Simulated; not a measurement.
# How long does CCSD(T) take for C6H3ClO2S?

C6H3ClO2S (SMILES O=C1C=C(Cl)C(=O)C=C1S) has 13 atoms, and is taken here as neutral and with spin multiplicity 1. A run at the CCSD(T)/def2-SVP level (163 basis functions) finished in 3.8 min, on 2 threads of an Intel Xeon at 2.5 GHz (Skylake/Cascade Lake).

Neighbour distances include: C–Cl 1.72 Å, C–S 1.75 Å, C–O 1.22 Å, C–C 1.35 to 1.51 Å. Single points, computed with an electronic-structure code. Each run used 2 threads of an Intel Xeon at 2.5 GHz (Skylake/Cascade Lake).

| Method | Basis | Energy (hartree) | Correlation energy (hartree) | Wall time | Notes |
| --- | --- | --- | --- | --- | --- |
| MP2 | def2-TZVPP (374 functions) | −1237.57661 | −1.73742 | 1.7 min | 18 frozen orbitals |
| CCSD(T) | def2-SVP (163 functions) | −1236.59751 | −1.49386 | 3.8 min | 18 frozen orbitals |

No ratio is drawn from the two times, since the runs differ in settings.

Another geometry was used too. Neighbour distances include: C–Cl 1.70 Å, C–S 1.73 Å, C–O 1.21 to 1.22 Å, C–C 1.34 to 1.50 Å. Single point, run with an electronic-structure code. Settings: def2-SVP (163 functions); no search from other starts. r²SCAN-D4 took 8.7 s on 2 threads of an Intel Xeon at 2.5 GHz (Skylake/Cascade Lake). Result: energy −1238.45081 hartree, HOMO–LUMO gap 1.84 eV.

The CCSD(T)/def2-SVP run was launched with `dft run input.yaml --threads 2 --pin off --max-ram 5220MiB --events-out events.jsonl --progress --plain --runs-dir runs`.

Times are wall-clock times, each measured once on a shared host, where other jobs can slow it. The program was a development build of December 2026, and later builds may differ in speed. Unless noted, its times include a search for a lower state from other starts. Results belong to these settings; their convergence is not shown here.
